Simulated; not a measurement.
# Timings for SiH2I2: PBE, CCSD(T) and more

SiH2I2 (SMILES I[SiH2]I) has 5 atoms, and is taken here as neutral and with spin multiplicity 3, which need not be its ground state. A run at the CCSD(T)/def2-SVPD level (110 basis functions) finished in 8.2 min, on 1 thread of an Arm Neoverse V2.

Neighbour distances: Si–I 2.43 Å, Si–H 1.48 Å. Single points, computed with an electronic-structure code. Settings: def2-SVPD (110 functions); unrestricted; core potential. Each run used 1 thread of an Arm Neoverse V2.

| Method | Energy (hartree) | Correlation energy (hartree) | Wall time | Notes |
| --- | --- | --- | --- | --- |
| BLYP | −885.79372 | – | 66 s |  |
| PBE | −885.73902 | – | 73 s |  |
| r²SCAN | −886.11632 | – | 2.1 min |  |
| HF | −883.20600 | – | 54 s |  |
| B3LYP | −886.11731 | – | 73 s |  |
| PBE0 | −885.81172 | – | 65 s |  |
| ωB97M-V | −885.82947 | – | 11 min |  |
| B2PLYP | −885.21219 | – | 73 s | 13 frozen orbitals |
| MP2 | −883.54929 | −0.34329 | 66 s | 13 frozen orbitals |
| CCSD(T) | −883.60065 | −0.39465 | 8.2 min | 13 frozen orbitals |

No ratio to PBE is drawn for the higher levels, because of different settings or searches for a lower state. MP2 gives 87 % of the correlation energy of CCSD(T).

The CCSD(T) run was launched with `dft run molecule.yaml --threads 1 --pin off --max-ram 3480MiB --events-out events.jsonl --progress --plain --runs-dir runs`.

Times are wall-clock times, each measured once on a shared host, where other jobs can slow it. The program was a development build of December 2026, and later builds may differ in speed. Unless noted, its times include a search for a lower state from other starts. The results hold for the settings shown, and need not be converged.
